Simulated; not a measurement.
# How long does CCSD(T) take for C4H13GeN?

C4H13GeN has 19 atoms, and is taken here as neutral and with spin multiplicity 1. A run at the CCSD(T)/def2-SVP level (167 basis functions) took 76 s, on 4 threads of an Arm Neoverse V2, building on an earlier run. Every run below took under five minutes.

Neighbour distances include: Ge–N 1.85 Å, Ge–C 1.96 Å, C–N 1.45 Å, C–C 1.53 Å. Single points, computed with an electronic-structure code. Settings: no search from other starts. Each one ran with 4 threads of an Arm Neoverse V2.

| Method | Basis | Energy (hartree) | Correlation energy (hartree) | HOMO–LUMO gap (eV) | Dipole (D) | Wall time | Notes |
| --- | --- | --- | --- | --- | --- | --- | --- |
| PBE-D4 | def2-TZVP (281 functions) | −2291.47525 | – | 4.92 | – | 3.6 s | started from an earlier run |
| r²SCAN-D4 | def2-TZVP (281 functions) | −2291.93972 | – | 5.58 | 0.47 | 8.5 s | started from an earlier run; also forces |
| HF | 6-31G (98 functions) | −2288.41231 | – | 13.29 | – | 0.85 s |  |
| BHLYP-D4 | def2-TZVP (281 functions) | −2291.93704 | – | 8.90 | – | 6.5 s | started from an earlier run |
| PBE0-D4 | def2-TZVP (281 functions) | −2291.56593 | – | 7.01 | – | 6.5 s | started from an earlier run |
| r²SCAN0-D4 | def2-TZVP (281 functions) | −2291.90331 | – | 7.48 | – | 9.5 s | started from an earlier run |
| B2PLYP | def2-TZVP (281 functions) | −2291.49691 | – | – | – | 11 s | 14 frozen orbitals; started from an earlier run |
| MP2 | def2-TZVP (281 functions) | −2290.08052 | −1.15288 | – | – | 6.5 s | 14 frozen orbitals; started from an earlier run |
| RPA@PBE | def2-TZVP (281 functions) | −2290.75362 | −1.90417 | – | – | 12 s | 14 frozen orbitals; started from an earlier run |
| CCSD(T) | def2-SVP (167 functions) | −2289.52642 | −1.09300 | – | – | 76 s | 14 frozen orbitals; started from an earlier run |

No ratio to PBE-D4/def2-TZVP is drawn for the higher levels, because of different settings or a start from an earlier run.

The CCSD(T)/def2-SVP run was launched with `dft run in.yaml --threads 4 --pin off --events-out ev --progress --plain --max-ram 8704MiB`.

Each time is the wall time of a single run on a shared host, where other jobs can slow it. The times of the program are those of a development build of December 2026. Results belong to these settings; their convergence is not shown here.
